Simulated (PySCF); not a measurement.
# What OPBE and PBE0 cost for C4H8OSe

C4H8OSe (SMILES C[Se]CCC=O) has 14 atoms, and is taken here as neutral and with spin multiplicity 1. A TDDFT calculation at the PBE0/def2-SVPD level (208 basis functions) needed 46 s in PySCF, on 1 thread of an Intel Xeon Platinum 8488C (Sapphire Rapids). Every run below took under five minutes.

Neighbour distances: C–Se 1.96 to 1.97 Å, C–O 1.20 Å, C–C 1.50 to 1.52 Å, C–H 1.09 to 1.11 Å. TDDFT calculations with polarisability, run with PySCF 2.14.0 (with in-house routines). Settings: def2-SVPD (208 functions); density fitting. Hardware for each run: 1 thread of an Intel Xeon Platinum 8488C (Sapphire Rapids).
- OPBE (3 singlets and 2 triplets; Tamm–Dancoff; continuum solvent, acetonitrile): 27 s; lowest singlet excitation 3.24 eV, HOMO–LUMO gap 3.22 eV
- PW91 (3 singlets and 2 triplets; Tamm–Dancoff): 63 s; lowest singlet excitation 2.96 eV, HOMO–LUMO gap 2.94 eV
- PBE0 (6 singlets and 2 triplets; also fields on a grid): 46 s; lowest singlet excitation 4.17 eV, HOMO–LUMO gap 5.31 eV

No ratio to OPBE is drawn for PBE0, since the runs differ in settings.

Each time is the wall time of a single run on a shared host, where other jobs can slow it. Results belong to these settings; their convergence is not shown here.
